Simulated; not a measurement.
# BeTi3: results and run times by method

The system is a crystal of composition BeTi3. A relaxation of cell and atoms at the r²SCAN level (4 atoms, 6×6×4 k mesh) finished in 22 s, on 1 thread of a virtual AMD Turin (Zen 5). Every run below took under a minute.

Starting cell: 4 atoms, space group P6/mmm, edges of 4.055, 4.055 and 4.279 Å, angles of 90°, 90° and 120°, 15.23 Å³ per atom. Relaxations of cell and atoms, run with an electronic-structure code. Settings: a 6×6×4 k mesh; no spin polarisation.

| Method | Basis | Relaxed volume (Å³/atom) | Gap (eV) | Wall time | Hardware |
| --- | --- | --- | --- | --- | --- |
| PBE | PAW, 420 eV | 17.29 | none | 18 s | 1 thread, Arm Neoverse N1 |
| r²SCAN | PAW, 500 eV | 17.06 | none | 22 s | 1 thread, virtual AMD Turin (Zen 5) |

No ratio is drawn from the two times, since the runs differ in hardware and settings.

The r²SCAN run was launched with `dft run input.yaml --threads 1 --pin off --max-ram 3072MiB --backend cpu --events-out ev --progress --plain --runs-dir out`.

Times are wall-clock times, each measured once on a host shared with other jobs, which makes it rough. The program was a development build of December 2026, and later builds may differ in speed. The results hold for the settings shown, and need not be converged.
